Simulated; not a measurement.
# How long does HSE06 take for Sn36S72?

The system is a slab of composition Sn36S72. A run at the HSE06 level (108 atoms, 1×1×1 k mesh) finished in 5.8 min, on one NVIDIA GB300 GPU and 8 threads of an Arm Neoverse V2. Every run below took under ten minutes.

Cell: 108 atoms, edges of 21.873, 21.873 and 18.000 Å, angles of 90°, 90° and 120°. Single points with forces, populations and analysis of states, run with an electronic-structure code. Settings: a 1×1×1 k mesh; no spin polarisation. Each run used one NVIDIA GB300 GPU and 8 threads of an Arm Neoverse V2.
- PBEsol (plane waves to 420 eV with PAW; also stress): 17 s; gap 1.53 eV, largest force 0.007 eV/Å
- r²SCAN (plane waves to 500 eV with PAW): 26 s; gap 1.94 eV, largest force 0.049 eV/Å
- HSE06 (plane waves to 420 eV with PAW): 5.8 min; gap 2.44 eV, largest force 0.228 eV/Å

No ratio to PBEsol is drawn for r²SCAN or HSE06, since the runs differ in settings. The gap is 0.91 eV wider with HSE06 than with PBEsol.

Each time is the wall time of a single run on a shared host, where other jobs can slow it. Other jobs may have used the GPU too. The times of the program are those of a development build of December 2026. Gaps lie between the cell's highest filled and lowest empty level on the k mesh. Results belong to these settings; their convergence is not shown here.
